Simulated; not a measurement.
# What HF and r²SCAN cost for CH6NNaOSi

CH6NNaOSi has 11 atoms, and is taken here as neutral and with spin multiplicity 1. A run at the r²SCAN-D4/def2-SVP level (105 basis functions) finished in 2.6 s, on 2 threads of an Arm Neoverse V1.

Neighbour distances include: Na–Si 2.89 Å, Si–O 1.60 Å, Si–N 1.81 Å, Na–O 2.41 Å. No bond of normal length joins CH4NNaOSi, H and H, which come within 0.80 Å. Single points, run with an electronic-structure code. Each run used 2 threads of an Arm Neoverse V1.
- r²SCAN-D4 (def2-SVP, 105 functions; no search from other starts): 2.6 s; energy −622.90745 hartree
- HF (STO-3G, 39 functions): 0.18 s; energy −613.70213 hartree

No cost ratio is given, since the runs differ in settings.

The r²SCAN-D4/def2-SVP run was launched with `dft run input.yaml --threads 2 --pin off --max-ram 4350MiB --events-out events.jsonl --progress --plain --runs-dir runs`.

Each time is the wall time of a single run on a shared host, where other jobs can slow it. The program was a development build of December 2026, and later builds may differ in speed. Unless noted, its times include a search for a lower state from other starts. Results belong to these settings; their convergence is not shown here.
